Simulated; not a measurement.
# AlBN2 at 4 levels of theory: results, times and hardware

The system is a crystal of composition AlBN2. A run at the HSE06 level (8 atoms, 6×4×4 k mesh) took 27 s, on 4 threads of an AMD EPYC 9R45 (Zen 5). Every run below took under a minute.

Cell: 8 atoms, space group Pmc2_1, edges of 2.824, 5.005 and 4.552 Å, angles of 90°, 8.04 Å³ per atom. Single points with forces, stress and bands on a path, run with an electronic-structure code. Settings: no spin polarisation. Each run used 4 threads of an AMD EPYC 9R45 (Zen 5).

| Method | Basis | k mesh | Gap (eV) | Pressure (GPa) | Largest force (eV/Å) | Wall time | Notes |
| --- | --- | --- | --- | --- | --- | --- | --- |
| PBE | PAW, 420 eV | 10×6×6 | 4.18 | 4.7 | 0.237 | 2.2 s |  |
| r²SCAN | PAW, 500 eV | 10×6×6 | 4.74 | 0.0 | 0.006 | 3.6 s |  |
| HSE06 | PAW, 420 eV | 6×4×4 | 5.47 | −2.2 | 0.185 | 27 s |  |
| PBE0 | PAW, 420 eV | 6×4×4 | 6.22 | −2.2 | 0.174 | 27 s | also fields on a grid |

No ratio to PBE is drawn for r²SCAN, HSE06 or PBE0, since the runs differ in settings.

Starting cell: 8 atoms, space group Pmc2_1, edges of 2.837, 5.037 and 4.581 Å, angles of 90°, 8.18 Å³ per atom. Relaxation of cell and atoms, run with an electronic-structure code. Settings: plane waves to 500 eV with PAW; an 8×6×6 k mesh; no spin polarisation. r²SCAN took 9.8 s on 4 threads of an AMD EPYC 9R45 (Zen 5). Result: relaxed volume 8.04 Å³/atom, gap 4.74 eV.

The HSE06 run was launched with `dft run input.yaml --threads 4 --pin off --max-ram 6451MiB --backend cpu --events-out ev --progress --plain --runs-dir out`.

Each time is the wall time of a single run on a shared host, where other jobs can slow it. The program was a development build of December 2026, and later builds may differ in speed. Gaps are read on the k mesh, which can miss the band edges. The results hold for the settings shown, and need not be converged.
